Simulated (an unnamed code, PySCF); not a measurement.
# Timings for C4H3ClF2O2: r²SCAN and more

C4H3ClF2O2 (SMILES O=CC1(C(F)(F)Cl)CO1) has 12 atoms, and is taken here as neutral and with spin multiplicity 1.

Neighbour distances include: C–Cl 1.78 Å, C–F 1.35 Å, C–O 1.19 to 1.39 Å, C–C 1.48 to 1.52 Å. Single points, run with the unnamed code. Hardware for each run: 4 threads of an Arm Neoverse V1.

| Method | Basis | Energy (hartree) | Wall time | Notes |
| --- | --- | --- | --- | --- |
| r²SCAN-D4 | def2-SVP (145 functions) | −963.70268 | 2.3 s | no search from other starts |
| HF | STO-3G (52 functions) | −949.63684 | 0.26 s |  |

No ratio is drawn from the two times, since the runs differ in settings.

Another geometry was used too. Neighbour distances include: C–Cl 1.78 Å, C–F 1.34 Å, C–O 1.19 to 1.39 Å, C–C 1.48 to 1.52 Å. NMR calculation with field gradients, run with PySCF 2.14.0 (with in-house routines). Settings: pcSseg-1 (175 functions); density fitting; PBE0. Result: mean C shielding 75.3 ppm, mean H shielding 26.57 ppm, HOMO–LUMO gap 6.55 eV.

The r²SCAN-D4/def2-SVP run was launched with `dft run input.yaml --threads 4 --pin off --max-ram 7830MiB --events-out events.jsonl --progress --plain --runs-dir runs`.

Each time is the wall time of a single run on a shared host, where other jobs can slow it. The times of the unnamed code are those of a development build of December 2026. Unless noted, its times include a search for a lower state from other starts. The results hold for the settings shown, and need not be converged.
